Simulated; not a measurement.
# The cost of calculations on Cu27C4H4S

The system is a slab of composition Cu27C4H4S. A run at the r²SCAN level (36 atoms, 4×4×1 k mesh) finished in 2.5 min, on 8 threads of an Arm Neoverse V2. Every run below took under five minutes.

Cell: 36 atoms, edges of 7.669, 7.669 and 22.174 Å, angles of 90°, 90° and 60°. Single points with forces, computed with an electronic-structure code. Settings: a 4×4×1 k mesh; no spin polarisation. Each run used 8 threads of an Arm Neoverse V2.

| Method | Basis | Gap (eV) | Largest force (eV/Å) | Wall time |
| --- | --- | --- | --- | --- |
| PBE | PAW, 420 eV | none | 0.161 | 72 s |
| r²SCAN | PAW, 500 eV | none | 0.390 | 2.5 min |

No cost ratio is given, since the runs differ in settings.

The r²SCAN run was launched with `dft run input.yaml --threads 8 --pin off --max-ram 15360MiB --backend cpu --events-out ev --progress --plain --runs-dir out`.

Each time is the wall time of a single run on a host shared with other jobs, which makes it rough. The times of the program are those of a development build of December 2026. The results hold for the settings shown, and need not be converged.
